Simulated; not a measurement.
# How long does B3LYP take for CH3BSn?

CH3BSn has 6 atoms, and is taken here as neutral and with spin multiplicity 1. A run at the B3LYP-D4/def2-TZVPP level (154 basis functions) finished in 8.5 s, on 2 threads of an Arm Neoverse V2. Every run below took under a minute.

Neighbour distances: Sn–C 2.18 Å, B–Sn 2.12 Å, C–H 1.09 Å. Single points, computed with an electronic-structure code. Settings: def2-TZVPP (154 functions); core potential. Each run used 2 threads of an Arm Neoverse V2.

| Method | Energy (hartree) | HOMO–LUMO gap (eV) | Wall time |
| --- | --- | --- | --- |
| PBE-D4 | −278.80256 | – | 4.0 s |
| r²SCAN-D4 | −278.92899 | – | 7.0 s |
| B3LYP-D4 | −278.98246 | – | 8.5 s |
| PBE0-D4 | −278.81044 | 1.35 | 6.5 s |
| ωB97M-V | −278.80097 | – | 44 s |

With matching settings and hardware, r²SCAN-D4 took about 1.8 times as long as PBE-D4, and ωB97M-V about 11 times.

The B3LYP-D4 run was launched with `dft run in.yaml --threads 2 --pin off --events-out ev --progress --plain --max-ram 4352MiB`.

Times are wall-clock times, each measured once on a host shared with other jobs, which makes it rough. The program was a development build of December 2026, and later builds may differ in speed. Unless noted, its times include a search for a lower state from other starts. Results belong to these settings; their convergence is not shown here.
